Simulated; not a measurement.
# What PBE and CCSD(T) cost for C2H4NSi

C2H4NSi has 8 atoms, and is taken here with a charge of −1 and with spin multiplicity 1. A run at the CCSD(T)/def2-TZVPPD level (227 basis functions) needed 1.7 min, on 2 threads of an AMD EPYC 7B13 (Zen 3). Every run below took under five minutes.

Neighbour distances: Si–C 1.72 to 1.95 Å, C–N 1.47 Å, N–H 1.02 Å, C–H 1.10 Å. Single points, computed with an electronic-structure code. Settings: def2-TZVPPD (227 functions). Hardware for each run: 2 threads of an AMD EPYC 7B13 (Zen 3).
- PBE-D4: 3.8 s; energy −422.45998 hartree
- r²SCAN-D4: 6.5 s; energy −422.65788 hartree
- B3LYP-D4: 3.5 s; energy −422.79997 hartree
- PBE0-D4: 3.8 s; energy −422.48114 hartree, HOMO–LUMO gap 3.02 eV
- ωB97M-V: 12 s; energy −422.68340 hartree
- CCSD(T) (8 frozen orbitals): 1.7 min; energy −422.04742 hartree, correlation energy −0.74009 hartree

On like hardware and at like settings, r²SCAN-D4 took about 1.7 times as long as PBE-D4, ωB97M-V about 3.1 times and CCSD(T) about 27 times. The T1 diagnostic reaches 0.053, so coupled cluster is less dependable here than usual.

The CCSD(T) run was launched with `dft run in.yaml --threads 2 --pin off --events-out ev --progress --plain --max-ram 4352MiB`.

Each time is the wall time of a single run on a shared host, where other jobs can slow it. The program was a development build of December 2026, and later builds may differ in speed. Unless noted, its times include a search for a lower state from other starts. Results belong to these settings; their convergence is not shown here.
